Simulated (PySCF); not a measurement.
# C4H4F2 at 5 levels of theory: results, times and hardware

C4H4F2 (SMILES FC1=C(F)CC1) has 10 atoms, and is taken here as neutral and with spin multiplicity 1. An NMR calculation at the B3LYP/pcSseg-2 level (272 basis functions) finished in 23 s in PySCF, on 1 thread of an Arm Neoverse V2. Every run below took under a minute.

Neighbour distances: C–F 1.32 Å, C–C 1.34 to 1.56 Å, C–H 1.10 Å. NMR calculations, run with PySCF 2.14.0 (with in-house routines). Settings: pcSseg-2 (272 functions); density fitting. Hardware for each run: 1 thread of an Arm Neoverse V2.

| Method | Mean C shielding (ppm) | Mean H shielding (ppm) | HOMO–LUMO gap (eV) | Wall time |
| --- | --- | --- | --- | --- |
| B97-D | 100.6 | 29.07 | 5.69 | 33 s |
| PBE | 99.7 | 28.87 | 5.63 | 33 s |
| B3LYP | 98.7 | 29.08 | 7.14 | 23 s |
| PBE0 | 104.8 | 28.97 | 7.66 | 21 s |
| WP04 | 89.7 | 29.31 | 6.82 | 22 s |

At the same numerical settings on the same kind of machine, PBE0 took about 0.64 times as long as PBE. A ratio under one can come from fewer iterations or a quieter host.

Times are wall-clock times, each measured once on a shared host, where other jobs can slow it. The results hold for the settings shown, and need not be converged.
